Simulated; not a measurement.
# CH5AgN at 10 levels of theory: results, times and hardware

CH5AgN has 8 atoms, and is taken here with a charge of +1 and with spin multiplicity 1. A run at the CCSD(T)/def2-TZVPPD level (215 basis functions) finished in 2.9 min, on 4 threads of an Arm Neoverse N1. Every run below took under five minutes.

Neighbour distances: Ag–N 2.18 Å, C–N 1.48 Å, N–H 1.02 Å, C–H 1.09 Å. Single points, run with an electronic-structure code. Settings: core potential. Each one ran with 4 threads of an Arm Neoverse N1.

| Method | Basis | Energy (hartree) | Correlation energy (hartree) | Wall time | Notes |
| --- | --- | --- | --- | --- | --- |
| PBE-D4 | def2-TZVPPD (215 functions) | −242.55020 | – | 2.3 s |  |
| revPBE-D4 | def2-TZVPPD (215 functions) | −242.70701 | – | 2.5 s |  |
| B97M-V | def2-TZVPPD (215 functions) | −242.64217 | – | 11 s |  |
| r²SCAN-D4 | def2-TZVPPD (215 functions) | −242.65259 | – | 4.4 s |  |
| B3LYP-D4 | def2-TZVPPD (215 functions) | −242.72950 | – | 3.7 s |  |
| HSE06-D4 | def2-TZVPPD (215 functions) | −242.54212 | – | 3.5 s |  |
| ωB97M-V | def2-TZVPPD (215 functions) | −242.54949 | – | 11 s |  |
| B2PLYP | def2-TZVPPD (215 functions) | −242.49788 | – | 6.5 s | 2 frozen orbitals |
| MP2 | def2-QZVPPD (379 functions) | −242.35074 | −1.15075 | 19 s | 2 frozen orbitals |
| CCSD(T) | def2-TZVPPD (215 functions) | −242.26823 | −1.07407 | 2.9 min | 2 frozen orbitals |

At the same numerical settings on the same kind of machine, ωB97M-V/def2-TZVPPD took about 4.8 times as long as PBE-D4/def2-TZVPPD, B2PLYP/def2-TZVPPD about 2.8 times and CCSD(T)/def2-TZVPPD about 75 times. No ratio to PBE-D4/def2-TZVPPD is drawn for MP2/def2-QZVPPD, since the runs differ in settings.

The CCSD(T)/def2-TZVPPD run was launched with `dft run in.yaml --threads 4 --pin off --events-out ev --progress --plain --max-ram 9574MiB`.

Times are wall-clock times, each measured once on a shared host, where other jobs can slow it. The program was a development build of December 2026, and later builds may differ in speed. Unless noted, its times include a search for a lower state from other starts. The results hold for the settings shown, and need not be converged.
